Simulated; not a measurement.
InBGeH3Cl at 2 levels of theory: results, times and hardware

InBGeH3Cl has 7 atoms, and is taken here as neutral and with spin multiplicity 1. A run at the r²SCAN-D4/def2-SVP level (105 basis functions) finished in 2.3 s, on 2 threads of an Arm Neoverse V1. Every run below took under ten seconds.

Neighbour distances include: In–Cl 2.54 Å, In–B 2.82 Å, B–Ge 2.11 Å, B–Cl 1.96 Å. Single points, run with an electronic-structure code. Each one ran with 2 threads of an Arm Neoverse V1.

Method     Basis                     Energy (hartree)  Wall time  Notes
r²SCAN-D4  def2-SVP (105 functions)  −2753.59401       2.3 s      no search from other starts; core potential
HF         STO-3G (62 functions)     −8215.29291       0.64 s

No cost ratio is given, since the runs differ in settings.

The r²SCAN-D4/def2-SVP run was launched with:
    dft run input.yaml --threads 2 --pin off --max-ram 4350MiB --events-out events.jsonl --progress --plain --runs-dir runs

Times are wall-clock times, each measured once on a host shared with other jobs, which makes it rough. The times of the program are those of a development build of December 2026. Unless noted, its times include a search for a lower state from other starts. Results belong to these settings; their convergence is not shown here.
